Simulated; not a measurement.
# The cost of calculations on CH8N3NbO

CH8N3NbO has 14 atoms, and is taken here as neutral and with spin multiplicity 3, which need not be its ground state. A run at the B2PLYP/def2-TZVPD level (300 basis functions) took 2.3 min, on 4 threads of an AMD EPYC 7R43 (Zen 3). Every run below took under five minutes.

Neighbour distances include: Nb–O 1.90 Å, Nb–N 1.75 to 1.98 Å, C–O 1.38 Å, N–H 1.01 to 1.02 Å. Single point, run with an electronic-structure code. Settings: def2-SVPD (201 functions); unrestricted; core potential. PBE0 took 60 s on 2 threads of an Arm Neoverse V1. Result: energy −338.82063 hartree.

Another geometry was used too. Neighbour distances include: Nb–O 1.89 Å, Nb–N 1.75 to 1.99 Å, C–O 1.39 Å, N–H 1.01 Å. Single point, run with an electronic-structure code. Settings: def2-TZVPD (300 functions); unrestricted; core potential. B2PLYP (5 frozen orbitals) took 2.3 min on 4 threads of an AMD EPYC 7R43 (Zen 3). Result: energy −339.14762 hartree.

The B2PLYP/def2-TZVPD run was launched with `dft run in.yaml --threads 4 --pin off --events-out ev --progress --plain --max-ram 11315MiB`.

Times are wall-clock times, each measured once on a host shared with other jobs, which makes it rough. The times of the program are those of a development build of December 2026. Unless noted, its times include a search for a lower state from other starts. The results hold for the settings shown, and need not be converged.
